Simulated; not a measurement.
BSi2H6OCl: results and run times by method

BSi2H6OCl (SMILES B[SiH](Cl)O[SiH3]) has 11 atoms, and is taken here as neutral and with spin multiplicity 1. A run at the CCSD(T)/def2-TZVPP level (272 basis functions) finished in 2.8 min, on 4 threads of an Arm Neoverse V2.

Neighbour distances include: Si–Cl 2.08 Å, Si–O 1.63 to 1.64 Å, B–Si 2.00 Å, Si–H 1.48 to 1.49 Å. Single points, computed with an electronic-structure code. Each run used 4 threads of an Arm Neoverse V2.

Method     Basis                       Energy (hartree)  Correlation energy (hartree)  HOMO–LUMO gap (eV)  Dipole (D)  Wall time  Notes
LDA        def2-TZVPP (272 functions)  −1138.35309       –                             3.01                –           1.4 s
BLYP-D4    def2-TZVPP (272 functions)  −1143.01449       –                             3.32                –           2.2 s
B97M-V     def2-TZVPP (272 functions)  −1142.76214       –                             3.83                –           11 s
r²SCAN-D4  def2-TZVPP (272 functions)  −1142.90118       –                             3.86                1.21        5.5 s      also forces
HSE06-D4   def2-TZVPP (272 functions)  −1142.49976       –                             4.72                –           3.9 s
PBE0-D4    def2-TZVPP (272 functions)  −1142.52700       –                             5.51                –           3.7 s
ωB97X-V    def2-TZVPP (272 functions)  −1142.85233       –                             10.11               –           9.0 s
PBE-QIDH   def2-TZVPP (272 functions)  −1142.25716       –                             –                   –           6.5 s      17 frozen orbitals
MP2        def2-QZVPP (504 functions)  −1141.46597       −0.82473                      –                   –           23 s       17 frozen orbitals
RPA@PBE    def2-TZVPP (272 functions)  −1141.86788       −1.33243                      –                   –           5.5 s      17 frozen orbitals
CCSD(T)    def2-TZVPP (272 functions)  −1141.45945       −0.85485                      –                   –           2.8 min    17 frozen orbitals

On like hardware and at like settings, PBE-QIDH/def2-TZVPP took about 4.7 times as long as LDA/def2-TZVPP, RPA@PBE/def2-TZVPP about 3.9 times and CCSD(T)/def2-TZVPP about 120 times. No ratio to LDA/def2-TZVPP is drawn for r²SCAN-D4/def2-TZVPP or MP2/def2-QZVPP, since the runs differ in settings.

Each time is the wall time of a single run on a shared host, where other jobs can slow it. The times of the program are those of a development build of December 2026. Unless noted, its times include a search for a lower state from other starts. The results hold for the settings shown, and need not be converged.
